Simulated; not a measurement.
Cd2SCl2 at 3 levels of theory: results, times and hardware

Cd2SCl2 has 5 atoms, and is taken here as neutral and with spin multiplicity 3, which need not be its ground state. A run at the PBE0-D4/def2-TZVP level (191 basis functions) needed 11 s, on 4 threads of an Arm Neoverse V1. Every run below took under a minute.

Neighbour distances: Cd–Cd 3.47 Å, Cd–Cl 2.29 Å, Cd–S 2.33 Å. Single points, computed with an electronic-structure code. Settings: def2-TZVP (191 functions); unrestricted; no search from other starts; core potential. Hardware for each run: 4 threads of an Arm Neoverse V1.

Method     Energy (hartree)  Wall time  Notes
PBE-D4     −1653.67544       4.9 s      started from an earlier run
r²SCAN-D4  −1654.23371       14 s       started from an earlier run
PBE0-D4    −1653.75088       11 s

No ratio to PBE-D4 is drawn for r²SCAN-D4 or PBE0-D4, because of different settings or a start from an earlier run.

The PBE0-D4 run was launched with:
    dft run in.yaml --threads 4 --pin off --events-out ev --progress --plain --max-ram 3916MiB

Each time is the wall time of a single run on a shared host, where other jobs can slow it. The times of the program are those of a development build of December 2026. The results hold for the settings shown, and need not be converged.
